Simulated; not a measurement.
# The cost of calculations on GeSiNH6Cl

GeSiNH6Cl (SMILES [NH2][GeH]([SiH3])[Cl]) has 10 atoms, and is taken here as neutral and with spin multiplicity 1. A run at the CCSD(T)/def2-SVP level (112 basis functions) took 23 s, on 2 threads of an AMD EPYC (Zen 3). Every run below took under a minute.

Neighbour distances include: Ge–Cl 2.20 Å, Ge–Si 2.38 Å, Ge–N 1.82 Å, Ge–H 1.54 Å. Single points, computed with an electronic-structure code. Each run used 2 threads of an AMD EPYC (Zen 3).
- MP2 (def2-TZVPP, 247 functions; 20 frozen orbitals): 16 s; energy −2882.64494 hartree, correlation energy −0.78897 hartree
- CCSD(T) (def2-SVP, 112 functions; 20 frozen orbitals): 23 s; energy −2881.95797 hartree, correlation energy −0.69945 hartree

No cost ratio is given, since the runs differ in settings.

Another geometry was used too. Neighbour distances include: Ge–Cl 2.12 Å, Ge–Si 2.38 Å, Ge–N 1.83 Å, Ge–H 1.54 Å. Single point, run with an electronic-structure code. Settings: def2-SVP (112 functions); no search from other starts. r²SCAN-D4 took 3.9 s on 2 threads of an AMD EPYC (Zen 3). Result: energy −2884.47119 hartree, HOMO–LUMO gap 5.22 eV.

The CCSD(T)/def2-SVP run was launched with `dft run input.yaml --threads 2 --pin off --max-ram 5220MiB --events-out events.jsonl --progress --plain --runs-dir runs`.

Each time is the wall time of a single run on a shared host, where other jobs can slow it. The times of the program are those of a development build of December 2026. Unless noted, its times include a search for a lower state from other starts. The results hold for the settings shown, and need not be converged.
